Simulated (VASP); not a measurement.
# The cost of calculations on Na4Pt2In2O8

The system is a supercell of composition Na4Pt2In2O8. A run at the r²SCAN level (16 atoms, 3×3×3 shifted k mesh) took 23 min in VASP, with 1 MPI rank on an Intel Xeon.

Cell: 16 atoms, edges of 5.741, 7.716 and 6.032 Å, angles of 90.1°, 90° and 90.2°, 16.70 Å³ per atom. Single point with forces and stress, computed with VASP 6.6.1. Settings: plane waves to 520 eV with PAW (In_d, Na_pv, O, Pt); a 3×2×3 k mesh; no spin polarisation. PBE took 7.1 min with 1 MPI rank on an Intel Xeon. Result: gap 0.05 eV, pressure 3.4 GPa, largest force 3.862 eV/Å.

The forces show that the atoms are well away from equilibrium.

Another structure of this composition: 16 atoms, edges of 5.671, 7.621 and 5.958 Å, angles of 90.1°, 90° and 90.2°, 16.09 Å³ per atom. Single point with forces and stress, computed with VASP 6.6.1. Settings: plane waves to 580 eV with PAW (In_d, Na_pv, O, Pt); a 3×3×3 shifted k mesh; no spin polarisation. r²SCAN took 23 min with 1 MPI rank on an Intel Xeon. Result: gap 0.06 eV, pressure 9.0 GPa, largest force 9.581 eV/Å.

The forces show that the atoms are well away from equilibrium. The time of r²SCAN includes a first step with PBE, which took 8.3 min.

Each step of the r²SCAN run was launched with `mpirun -np 1 vasp_std > vasp.out`.

Times are wall-clock times, each measured once on a host shared with other jobs, which makes it rough. Gaps lie between the cell's highest filled and lowest empty level on the k mesh. Results belong to these settings; their convergence is not shown here.
